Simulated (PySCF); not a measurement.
# Timings for C6H7O2S: PBE and PBE0

C6H7O2S (SMILES O=C([O-])C1CCC(=S)C1) has 16 atoms, and is taken here with a charge of −1 and with spin multiplicity 1. An NMR calculation at the PBE0/pcSseg-1 level (195 basis functions) needed 33 s in PySCF, on 1 thread of an Arm Neoverse V2. Every run below took under a minute.

Neighbour distances: C–S 1.63 Å, C–O 1.23 to 1.24 Å, C–C 1.47 to 1.60 Å, C–H 1.09 to 1.11 Å. NMR calculations, computed with PySCF 2.14.0 (with in-house routines). Settings: pcSseg-1 (195 functions); density fitting. Each one ran with 1 thread of an Arm Neoverse V2.

| Method | Mean C shielding (ppm) | Mean H shielding (ppm) | HOMO–LUMO gap (eV) | Wall time | Notes |
| --- | --- | --- | --- | --- | --- |
| PBE | 66.7 | 28.56 | 1.76 | 27 s | continuum solvent, tetrahydrofuran |
| PBE0 | 71.0 | 28.86 | 3.17 | 33 s |  |

No cost ratio is given, since the runs differ in settings.

Times are wall-clock times, each measured once on a shared host, where other jobs can slow it. Results belong to these settings; their convergence is not shown here.
